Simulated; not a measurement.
# Timings for PdAl3: PBE, r²SCAN and more

The system is a crystal of composition PdAl3. A relaxation of cell and atoms at the r²SCAN level (4 atoms, 12×12×12 k mesh) took 33 s, on 1 thread of an AMD EPYC 7B13 (Zen 3). Every run below took under a minute.

Starting cell: 4 atoms, space group Pm-3m, edges of 3.947 Å, angles of 90°, 15.37 Å³ per atom. Relaxations of cell and atoms, computed with an electronic-structure code. Settings: no spin polarisation.
- PBE (plane waves to 420 eV with PAW; 12×12×12 mesh): 19 s on 1 thread of an Arm Neoverse V2; relaxed volume 15.54 Å³/atom, no gap
- PBEsol (plane waves to 420 eV with PAW; 7×7×7 mesh): 2.1 s on 2 threads of an Intel Xeon 6975P-C (Granite Rapids); relaxed volume 15.12 Å³/atom, no gap
- r²SCAN (plane waves to 500 eV with PAW; 12×12×12 mesh): 33 s on 1 thread of an AMD EPYC 7B13 (Zen 3); relaxed volume 15.12 Å³/atom, no gap

No ratio to PBE is drawn for r²SCAN, since the runs differ in hardware and settings.

The r²SCAN run was launched with `dft run input.yaml --threads 1 --pin off --max-ram 2560MiB --backend cpu --events-out ev --progress --plain --runs-dir out`.

Times are wall-clock times, each measured once on a host shared with other jobs, which makes it rough. The times of the program are those of a development build of December 2026. The results hold for the settings shown, and need not be converged.
